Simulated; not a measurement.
# NaNH: results and run times by method

NaNH has 3 atoms, and is taken here as neutral and with spin multiplicity 2. A run at the CCSD(T)/def2-QZVPP level (145 basis functions) needed 49 s, on 4 threads of an Arm Neoverse V2. Every run below took under a minute.

Neighbour distances: Na–N 2.14 Å, N–H 1.03 Å. The geometry need not be a minimum. Single points, computed with an electronic-structure code.

| Method | Basis | Energy (hartree) | Correlation energy (hartree) | Wall time | Hardware | Notes |
| --- | --- | --- | --- | --- | --- | --- |
| BLYP | def2-QZVPP (145 functions) | −217.58529 | – | 12 s | 1 thread, Arm Neoverse V2 | unrestricted |
| PBE | def2-QZVPP (145 functions) | −217.40991 | – | 11 s | 1 thread, Arm Neoverse V2 | unrestricted |
| B97M-V | def2-QZVPP (145 functions) | −217.54074 | – | 34 s | 1 thread, Arm Neoverse V2 | unrestricted |
| r²SCAN | def2-QZVPP (145 functions) | −217.53055 | – | 22 s | 1 thread, Arm Neoverse V2 | unrestricted |
| HF | def2-QZVPP (145 functions) | −216.84475 | – | 8.0 s | 1 thread, Arm Neoverse V2 | unrestricted |
| B3LYP | def2-QZVPP (145 functions) | −217.60880 | – | 6.5 s | 1 thread, Arm Neoverse V2 | unrestricted |
| PBE0 | def2-QZVPP (145 functions) | −217.42189 | – | 6.5 s | 1 thread, Arm Neoverse V2 | unrestricted |
| ωB97M-V | def2-QZVPP (145 functions) | −217.55191 | – | 25 s | 1 thread, Arm Neoverse V2 | unrestricted |
| B2PLYP | def2-QZVPP (145 functions) | −217.43318 | – | 12 s | 1 thread, Arm Neoverse V2 | 6 frozen orbitals; unrestricted |
| MP2 | 6-31G (24 functions) | −216.84880 | −0.06673 | 0.30 s | 1 thread, AMD EPYC 7B13 (Zen 3) | 6 frozen orbitals; unrestricted; no search from other starts; also forces |
| RPA@PBE | 6-31G (24 functions) | −216.94343 | −0.18166 | 3.5 s | 1 thread, Arm Neoverse V2 | 6 frozen orbitals; unrestricted |
| SC-NEVPT2(3,3) | 6-31G (24 functions) | −216.87103 | – | 0.36 s | 1 thread, Arm Neoverse V2 | frozen core; restricted open-shell |
| CCSD(T) | def2-QZVPP (145 functions) | −217.07253 | −0.22777 | 49 s | 4 threads, Arm Neoverse V2 | 6 frozen orbitals; unrestricted |
| CCSDT(Q) | STO-3G (15 functions) | −214.10334 | −0.03611 | 1.4 s | 1 thread, AMD EPYC 7B13 (Zen 3) | 6 frozen orbitals; unrestricted |
| CCSDTQ | 6-31G (24 functions) | −216.88624 | −0.11215 | 22 s | 1 thread, Arm Neoverse V2 | 6 frozen orbitals; restricted open-shell |
| full CI | 6-31G (24 functions) | −216.88624 | – | 11 s | 1 thread, Arm Neoverse V2 | 6 frozen orbitals; restricted open-shell |

No ratio to PBE/def2-QZVPP is drawn for the higher levels, because of different hardware or settings or searches for a lower state. ⟨S²⟩ of the unrestricted determinant reaches 1.57, against 0.75 for a pure spin state. The T1 diagnostic reaches 0.063, so coupled cluster is less dependable here than usual.

The CCSD(T)/def2-QZVPP run was launched with `dft run in.yaml --threads 4 --pin off --events-out ev --progress --plain --max-ram 9574MiB`.

Each time is the wall time of a single run on a host shared with other jobs, which makes it rough. The times of the program are those of a development build of December 2026. Unless noted, its times include a search for a lower state from other starts. Results belong to these settings; their convergence is not shown here.
